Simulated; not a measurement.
# CH3BrOSi at 11 levels of theory: results, times and hardware

CH3BrOSi (SMILES Br[SiH]1CO1) has 7 atoms, and is taken here as neutral and with spin multiplicity 1. A run at the CCSD(T)/def2-TZVPP level (194 basis functions) needed 83 s, on 2 threads of an AMD EPYC 7B13 (Zen 3). Every run below took under five minutes.

Neighbour distances include: Si–Br 2.19 Å, Si–O 1.65 Å, Si–C 1.80 Å, C–O 1.49 Å. Single points, computed with an electronic-structure code. Each run used 2 threads of an AMD EPYC 7B13 (Zen 3).

| Method | Basis | Energy (hartree) | Correlation energy (hartree) | HOMO–LUMO gap (eV) | Dipole (D) | Wall time | Notes |
| --- | --- | --- | --- | --- | --- | --- | --- |
| LDA | def2-TZVPP (194 functions) | −2973.25108 | – | 5.19 | – | 1.3 s |  |
| revPBE-D4 | def2-TZVPP (194 functions) | −2978.56966 | – | 5.27 | – | 2.0 s |  |
| B97M-V | def2-TZVPP (194 functions) | −2978.31247 | – | 5.77 | – | 9.0 s |  |
| r²SCAN-D4 | def2-TZVPP (194 functions) | −2978.77230 | – | 5.77 | 1.61 | 5.0 s | also forces |
| HSE06-D4 | def2-TZVPP (194 functions) | −2978.31989 | – | 6.58 | – | 3.6 s |  |
| PBE0-D4 | def2-TZVPP (194 functions) | −2978.32769 | – | 7.36 | – | 3.1 s |  |
| r²SCAN0-D4 | def2-TZVPP (194 functions) | −2978.74978 | – | 7.69 | – | 4.8 s |  |
| B2PLYP | def2-TZVPP (194 functions) | −2978.28291 | – | – | – | 6.0 s | 16 frozen orbitals |
| MP2 | def2-QZVPP (363 functions) | −2977.12508 | −1.14982 | – | – | 18 s | 16 frozen orbitals |
| RPA@PBE | def2-TZVPP (194 functions) | −2977.09906 | −1.24383 | – | – | 4.3 s | 16 frozen orbitals |
| CCSD(T) | def2-TZVPP (194 functions) | −2976.75810 | −0.84704 | – | – | 83 s | 16 frozen orbitals |

On like hardware and at like settings, B2PLYP/def2-TZVPP took about 4.6 times as long as LDA/def2-TZVPP, RPA@PBE/def2-TZVPP about 3.3 times and CCSD(T)/def2-TZVPP about 63 times. No ratio to LDA/def2-TZVPP is drawn for r²SCAN-D4/def2-TZVPP or MP2/def2-QZVPP, since the runs differ in settings.

The CCSD(T)/def2-TZVPP run was launched with `dft run in.yaml --threads 2 --pin off --events-out ev --progress --plain --max-ram 4352MiB`.

Each time is the wall time of a single run on a host shared with other jobs, which makes it rough. The program was a development build of December 2026, and later builds may differ in speed. Unless noted, its times include a search for a lower state from other starts. The results hold for the settings shown, and need not be converged.
